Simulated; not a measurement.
# Zn35GaO36: results and run times by method

The system is a supercell of composition Zn35GaO36 with a charge of −1 per cell. A run at the HSE06 level (72 atoms, 1×1×1 k mesh) finished in 3.5 min, on 8 threads of an AMD EPYC (Zen 3), building on an earlier run.

Cell: 72 atoms, edges of 9.840, 9.840 and 10.588 Å, angles of 90°, 90° and 120°, 12.33 Å³ per atom. Single points with forces, computed with an electronic-structure code. Settings: no spin polarisation. Hardware for each run: 8 threads of an AMD EPYC (Zen 3).

| Method | Basis | k mesh | Gap (eV) | Largest force (eV/Å) | Wall time | Notes |
| --- | --- | --- | --- | --- | --- | --- |
| PBE | PAW (an earlier set), 420 eV | 2×2×2 shifted | 0.72 | 0.088 | 1.9 min | started from an earlier run; also populations and analysis of states |
| r²SCAN | PAW (an earlier set), 500 eV | 2×2×2 shifted | 0.75 | 0.115 | 3.3 min |  |
| HSE06 | PAW (an earlier set), 420 eV | 1×1×1 | 2.81 | 0.239 | 3.5 min | started from an earlier run; also populations and analysis of states |

No ratio to PBE is drawn for r²SCAN or HSE06, since the runs differ in settings. At one k point in this cell, the results of HSE06 may be off.

The HSE06 run was launched with `dft run input.yaml --threads 8 --pin off --max-ram 19783MiB --backend cpu --events-out ev --progress --plain --runs-dir out`.

Each time is the wall time of a single run on a shared host, where other jobs can slow it. The program was a development build of December 2026, and later builds may differ in speed. Gaps lie between the cell's highest filled and lowest empty level on the k mesh. The 1×1×1 mesh is coarse, and a denser one would cost more. The results hold for the settings shown, and need not be converged.
